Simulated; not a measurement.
# What PBE and HSE06 cost for C129

The system is a supercell of composition C129. A run at the HSE06 level (129 atoms, 1×1×1 shifted k mesh) finished in 20 s, on one NVIDIA H100 GPU and 4 threads of an AMD EPYC 7R13 (Zen 3), building on an earlier run.

Cell: 129 atoms, edges of 10.102 Å, angles of 60°, 5.65 Å³ per atom. Single points with forces, run with an electronic-structure code. Settings: no spin polarisation. Each run used one NVIDIA H100 GPU and 4 threads of an AMD EPYC 7R13 (Zen 3).
- PBE (plane waves to 420 eV with PAW (an earlier set); 2×2×2 shifted mesh; started from an earlier run; also populations and analysis of states): 10 s; gap 0.63 eV, largest force 0.231 eV/Å
- r²SCAN (plane waves to 500 eV with PAW (an earlier set); 2×2×2 shifted mesh): 6.5 s; gap 0.72 eV, largest force 0.614 eV/Å
- HSE06 (plane waves to 420 eV with PAW (an earlier set); 1×1×1 shifted mesh; started from an earlier run; also populations and analysis of states): 20 s; gap 1.92 eV, largest force 0.720 eV/Å

No ratio to PBE is drawn for r²SCAN or HSE06, since the runs differ in settings.

Times are wall-clock times, each measured once on a host shared with other jobs, which makes it rough. Other jobs may have used the GPU too. The program was a development build of December 2026, and later builds may differ in speed. Gaps lie between the cell's highest filled and lowest empty level on the k mesh. The 1×1×1 mesh is coarse, and a denser one would cost more. Results belong to these settings; their convergence is not shown here.
